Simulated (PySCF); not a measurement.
# How long does PBE0 take for C5H5P2?

C5H5P2 (SMILES C=Cc1cpc[p-]1) has 12 atoms, and is taken here with a charge of −1 and with spin multiplicity 1. A TDDFT calculation at the PBE0/def2-SVPD level (188 basis functions) needed 27 s in PySCF, on 1 thread of an Intel Xeon Platinum 8259CL (Cascade Lake).

Neighbour distances: C–P 1.72 to 1.77 Å, C–C 1.33 to 1.44 Å, C–H 1.08 to 1.09 Å. TDDFT calculations with polarisability, run with PySCF 2.14.0 (with in-house routines). Settings: density fitting. Hardware for each run: 1 thread of an Intel Xeon Platinum 8259CL (Cascade Lake).
- BP86 (STO-3G, 48 functions; 3 singlets and 5 triplets): 12 s; lowest singlet excitation 3.95 eV, HOMO–LUMO gap 3.14 eV
- PBE0 (def2-SVPD, 188 functions; 6 singlets and 2 triplets): 27 s; lowest singlet excitation 3.88 eV, HOMO–LUMO gap 4.47 eV

No ratio is drawn from the two times, since the runs differ in settings.

Each time is the wall time of a single run on a shared host, where other jobs can slow it. The results hold for the settings shown, and need not be converged.
